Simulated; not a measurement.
# What PBE and RPA@PBE cost for NdCl6

NdCl6 has 7 atoms, and is taken here with a charge of −3 and with spin multiplicity 4, which need not be its ground state. A run at the RPA@PBE/def2-TZVP level (315 basis functions) took 72 s, on 4 threads of an Arm Neoverse V2, building on an earlier run.

Neighbour distances: Nd–Cl 2.79 Å. Single points, run with an electronic-structure code. Settings: def2-TZVP (315 functions); unrestricted; no search from other starts; core potential; started from an earlier run. Each one ran with 4 threads of an Arm Neoverse V2.

| Method | Energy (hartree) | Correlation energy (hartree) | Wall time | Notes |
| --- | --- | --- | --- | --- |
| PBE-D4 | −3321.86756 | – | 70 s |  |
| r²SCAN-D4 | −3322.92193 | – | 5.2 min | also forces |
| BHLYP-D4 | −3322.86383 | – | 7.7 min |  |
| PBE0-D4 | −3322.05984 | – | 13 min | also forces |
| B2PLYP | −3321.95430 | – | 4.0 min | 34 frozen orbitals |
| MP2 | −3319.15757 | −2.03622 | 81 s | 34 frozen orbitals |
| RPA@PBE | −3320.03548 | −3.08086 | 72 s | 34 frozen orbitals |

No ratio to PBE-D4 is drawn for the higher levels, because of different settings or a start from an earlier run. The highest filled level lies above zero in at least one run, where the extra charge is then held only by the finite basis.

The RPA@PBE run was launched with `dft run in.yaml --threads 4 --pin off --events-out ev --progress --plain --max-ram 6963MiB`.

Each time is the wall time of a single run on a host shared with other jobs, which makes it rough. The times of the program are those of a development build of December 2026. The results hold for the settings shown, and need not be converged.
